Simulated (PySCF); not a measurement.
The cost of calculations on C5H7F

C5H7F (SMILES C=CCC=CF) has 13 atoms, and is taken here as neutral and with spin multiplicity 1. An NMR calculation at the B3LYP/pcSseg-1 level (137 basis functions) finished in 7.9 s in PySCF, on 1 thread of an Arm Neoverse V2. Every run below took under a minute.

Neighbour distances: C–F 1.33 Å, C–C 1.33 to 1.50 Å, C–H 1.09 to 1.11 Å. NMR calculations, computed with PySCF 2.14.0 (with in-house routines). Settings: pcSseg-1 (137 functions); density fitting.

Method  Mean C shielding (ppm)  Mean H shielding (ppm)  HOMO–LUMO gap (eV)  Wall time  Hardware
LDA     61.0                    25.88                   4.98                10 s       1 thread, Arm Neoverse V2
PBE     65.4                    26.35                   5.04                13 s       1 thread, Arm Neoverse V2
B3LYP   63.1                    26.58                   6.83                7.9 s      1 thread, Arm Neoverse V2
PBE0    68.8                    26.40                   7.29                18 s       1 thread, Arm Neoverse N1

At the same numerical settings on the same kind of machine, B3LYP took about 0.60 times as long as PBE. A ratio under one can come from fewer iterations or a quieter host. No ratio to PBE is drawn for PBE0, since the runs differ in hardware.

Each time is the wall time of a single run on a host shared with other jobs, which makes it rough. Results belong to these settings; their convergence is not shown here.
